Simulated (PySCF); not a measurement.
# What HF and TPSSh cost for CmH4O2

CmH4O2 has 7 atoms, and is taken here with a charge of +3 and with spin multiplicity 8, which need not be its ground state. A run at the TPSSh level (135 basis functions) needed 14 s in PySCF, on 4 threads of an Arm Neoverse V2, building on an earlier run. Every run below took under a minute.

Neighbour distances: Cm–O 2.26 Å, O–H 0.99 Å. Single points with forces, computed with PySCF 2.14.0. Settings: Cm Stuttgart RSC 1997 with ECP60, O def2-SVP, H def2-SVP (135 functions); unrestricted; density fitting; started from an earlier run. Each run used 4 threads of an Arm Neoverse V2.

| Method | Energy (hartree) | Wall time |
| --- | --- | --- |
| HF | −787.93713 | 4.4 s |
| TPSSh | −790.37873 | 14 s |

No cost ratio is given, because of a start from an earlier run.

The TPSSh run was launched with `OMP_NUM_THREADS=4 python run.py`.

Each time is the wall time of a single run on a host shared with other jobs, which makes it rough. The results hold for the settings shown, and need not be converged.
